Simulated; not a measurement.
# The cost of calculations on GeF2

The system is a crystal of composition GeF2. A run at the r²SCAN level (3 atoms, 6×6×6 k mesh) finished in 5.8 s, on 1 thread of an Intel Xeon Platinum 8259CL (Cascade Lake), building on an earlier run.

Cell: 3 atoms, space group Fm-3m, edges of 3.919 Å, angles of 60°, 14.18 Å³ per atom. Single points with analysis of states, computed with an electronic-structure code. Settings: a 6×6×6 k mesh; no spin polarisation; started from an earlier run.

| Method | Basis | Gap (eV) | Wall time | Hardware |
| --- | --- | --- | --- | --- |
| PBE | PAW, 420 eV | 3.81 | 1.0 s | 1 thread, Intel Xeon 6975P-C (Granite Rapids) |
| r²SCAN | PAW, 500 eV | 4.23 | 5.8 s | 1 thread, Intel Xeon Platinum 8259CL (Cascade Lake) |

No cost ratio is given, since the runs differ in hardware and settings.

The r²SCAN run was launched with `dft run input.yaml --threads 1 --pin off --max-ram 2560MiB --backend cpu --events-out ev --progress --plain --runs-dir out`.

Times are wall-clock times, each measured once on a host shared with other jobs, which makes it rough. The program was a development build of December 2026, and later builds may differ in speed. Gaps are read on the k mesh, which can miss the band edges. The results hold for the settings shown, and need not be converged.
